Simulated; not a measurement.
# The cost of calculations on C21H18N2

C21H18N2 (SMILES CN(C)c1ccc(-c2ccc(-c3ccc(C#N)cc3)cc2)cc1) has 41 atoms, and is taken here as neutral and with spin multiplicity 1. A run at the PBE0-D4/def2-TZVP level (821 basis functions) finished in 6.5 s, on one NVIDIA H100 GPU and 2 threads of an AMD EPYC 7R13 (Zen 3), building on an earlier run. Every run below took under ten seconds.

Neighbour distances: C–N 1.17 to 1.45 Å, C–C 1.39 to 1.48 Å, C–H 1.10 to 1.11 Å. Single points, computed with an electronic-structure code. Settings: def2-TZVP (821 functions); no search from other starts; density fitting; started from an earlier run. Hardware for each run: one NVIDIA H100 GPU and 2 threads of an AMD EPYC 7R13 (Zen 3).
- PBE-D4: 5.5 s; energy −919.77162 hartree, HOMO–LUMO gap 2.13 eV
- r²SCAN-D4: 6.5 s; energy −920.37973 hartree, HOMO–LUMO gap 2.34 eV
- PBE0-D4 (also forces): 6.5 s; energy −919.83459 hartree, HOMO–LUMO gap 3.66 eV, dipole 9.59 D

No ratio to PBE-D4 is drawn for r²SCAN-D4 or PBE0-D4, because of different settings or a start from an earlier run.

The PBE0-D4 run was launched with `dft run in.yaml --threads 2 --pin off --events-out ev --progress --plain --max-ram 22528MiB --backend cuda --devices 0, --max-vram 18GiB`.

Each time is the wall time of a single run on a host shared with other jobs, which makes it rough. Other jobs may have used the GPU too. The program was a development build of December 2026, and later builds may differ in speed. Results belong to these settings; their convergence is not shown here.
